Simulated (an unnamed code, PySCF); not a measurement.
# C8H7N: results and run times by method

C8H7N (SMILES c1ccc2[nH]ccc2c1) has 16 atoms, and is taken here as neutral and with spin multiplicity 1. A run at the CCSD(T)/def2-TZVPP level (377 basis functions) finished in 17 s in the unnamed code, on one NVIDIA H100 GPU and 2 threads of an AMD EPYC 7R13 (Zen 3).

Neighbour distances: C–N 1.37 Å, C–C 1.36 to 1.43 Å, N–H 1.00 Å, C–H 1.08 Å. Single points, computed with the unnamed code.

| Method | Basis | Energy (hartree) | Correlation energy (hartree) | HOMO–LUMO gap (eV) | Wall time | Hardware | Notes |
| --- | --- | --- | --- | --- | --- | --- | --- |
| LDA | def2-TZVPP (377 functions) | −360.68570 | – | 3.83 | 9.0 s | 1 × NVIDIA H100 + 2 threads, AMD EPYC 7R13 (Zen 3) |  |
| revPBE-D4 | def2-TZVPP (377 functions) | −363.91242 | – | 3.87 | 11 s | 1 × NVIDIA H100 + 2 threads, AMD EPYC 7R13 (Zen 3) |  |
| B97M-V | def2-TZVPP (377 functions) | −363.96815 | – | 4.21 | 16 s | 1 × NVIDIA H100 + 2 threads, AMD EPYC 7R13 (Zen 3) |  |
| r²SCAN-D4 | def2-TZVPP (377 functions) | −363.75158 | – | – | 6.0 s | 8 threads, Arm Neoverse V1 |  |
| HSE06-D4 | def2-TZVPP (377 functions) | −363.51814 | – | 4.88 | 10 s | 1 × NVIDIA H100 + 2 threads, AMD EPYC 7R13 (Zen 3) |  |
| PBE0-D4 | def2-TZVPP (377 functions) | −363.53919 | – | 5.63 | 11 s | 1 × NVIDIA H100 + 2 threads, AMD EPYC 7R13 (Zen 3) |  |
| ωB97X-V | def2-TZVPP (377 functions) | −363.84714 | – | 9.69 | 11 s | 1 × NVIDIA H100 + 2 threads, AMD EPYC 7R13 (Zen 3) |  |
| B2PLYP | def2-TZVPP (377 functions) | −363.63890 | – | – | 14 s | 1 × NVIDIA H100 + 2 threads, AMD EPYC 7R13 (Zen 3) | 9 frozen orbitals |
| MP2 | def2-QZVPP (723 functions) | −363.16666 | −1.55154 | – | 15 s | 1 × NVIDIA H100 + 2 threads, AMD EPYC 7R13 (Zen 3) | 9 frozen orbitals |
| RPA@PBE | def2-TZVPP (377 functions) | −363.79833 | −2.27463 | – | 18 s | 1 × NVIDIA H100 + 2 threads, AMD EPYC 7R13 (Zen 3) | 9 frozen orbitals |
| CCSD(T) | def2-TZVPP (377 functions) | −363.15743 | −1.55746 | – | 17 s | 1 × NVIDIA H100 + 2 threads, AMD EPYC 7R13 (Zen 3) | 9 frozen orbitals |

No ratio to LDA/def2-TZVPP is drawn for the higher levels, because of different hardware or settings or a GPU on a shared host. A busy host probably lengthened several of these runs.

Neighbour distances: C–N 1.37 Å, C–C 1.36 to 1.43 Å, N–H 1.00 Å, C–H 1.08 Å. NMR calculations, run with PySCF 2.14.0 (with in-house routines). Settings: pcSseg-2 (422 functions); density fitting. Each one ran with 2 threads of an Intel Xeon at 2.5 GHz.

| Method | Mean C shielding (ppm) | Mean H shielding (ppm) | HOMO–LUMO gap (eV) |
| --- | --- | --- | --- |
| KT3 | 65.5 | 24.35 | 3.90 |
| ωB97X-D | 55.4 | 24.12 | 8.98 |

With matching settings and hardware, ωB97X-D took about as long as KT3.

The CCSD(T)/def2-TZVPP run was launched with `dft run in.yaml --threads 2 --pin off --events-out ev --progress --plain --max-ram 32768MiB --backend cuda --devices 0, --max-vram 18GiB`.

Times are wall-clock times, each measured once on a host shared with other jobs, which makes it rough. Other jobs may have used the GPU too. The times of the unnamed code are those of a development build of December 2026. Unless noted, its times include a search for a lower state from other starts. Results belong to these settings; their convergence is not shown here.
